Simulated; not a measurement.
# Timings for CHNZn: SVWN5 and r²SCAN0

CHNZn has 4 atoms, and is taken here as neutral and with spin multiplicity 3, which need not be its ground state. A run at the r²SCAN0-D3(BJ)/def2-mTZVPP level (81 basis functions) took 11 s, on 2 threads of an Arm Neoverse V2. Every run below took under a minute.

Neighbour distances: C–N 1.15 Å, C–H 1.07 Å. No bond of normal length joins CHN and Zn, which come within 3.86 Å. Single points, run with an electronic-structure code. Settings: unrestricted. Each run used 2 threads of an Arm Neoverse V2.

| Method | Basis | Energy (hartree) | Dipole (D) | Wall time | Notes |
| --- | --- | --- | --- | --- | --- |
| SVWN5 | def2-TZVPD (134 functions) | −1869.01211 | – | 7.5 s |  |
| r²SCAN0-D3(BJ) | def2-mTZVPP (81 functions) | −1872.55708 | 4.06 | 11 s | density fitting; also forces |

No cost ratio is given, since the runs differ in settings.

The r²SCAN0-D3(BJ)/def2-mTZVPP run was launched with `dft run in.yaml --threads 2 --pin off --events-out ev --progress --plain --max-ram 4352MiB`.

Times are wall-clock times, each measured once on a host shared with other jobs, which makes it rough. The times of the program are those of a development build of December 2026. Unless noted, its times include a search for a lower state from other starts. Results belong to these settings; their convergence is not shown here.
